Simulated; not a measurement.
# NaGa47N48 at 2 levels of theory: results, times and hardware

The system is a supercell of composition NaGa47N48 with a charge of −2 per cell. A run at the HSE06 level (96 atoms, 1×1×1 shifted k mesh) needed 35 s, on one NVIDIA GB200 GPU and 8 threads of an Arm Neoverse V2. Every run below took under a minute.

Cell: 96 atoms, edges of 9.548, 11.025 and 10.371 Å, angles of 90°, 11.37 Å³ per atom. Single points with forces, populations and analysis of states, run with an electronic-structure code. Settings: a 1×1×1 shifted k mesh; no spin polarisation; symmetry off. Each one ran with one NVIDIA GB200 GPU and 8 threads of an Arm Neoverse V2.

| Method | Basis | Gap (eV) | Largest force (eV/Å) | Wall time |
| --- | --- | --- | --- | --- |
| r²SCAN | PAW, 500 eV | 2.84 | 0.048 | 4.9 s |
| HSE06 | PAW, 420 eV | 3.76 | 0.071 | 35 s |

No ratio is drawn from the two times, since the runs differ in settings.

The HSE06 run was launched with `dft run in.yaml --threads 8 --pin off --max-ram 118750MiB --runs-dir r --events-out ev --progress --plain --backend cuda --devices 0, --max-vram 170GiB`.

Each time is the wall time of a single run on a shared host, where other jobs can slow it. Other jobs may have used the GPU too. The program was a development build of December 2026, and later builds may differ in speed. Gaps lie between the cell's highest filled and lowest empty level on the k mesh. The results hold for the settings shown, and need not be converged.
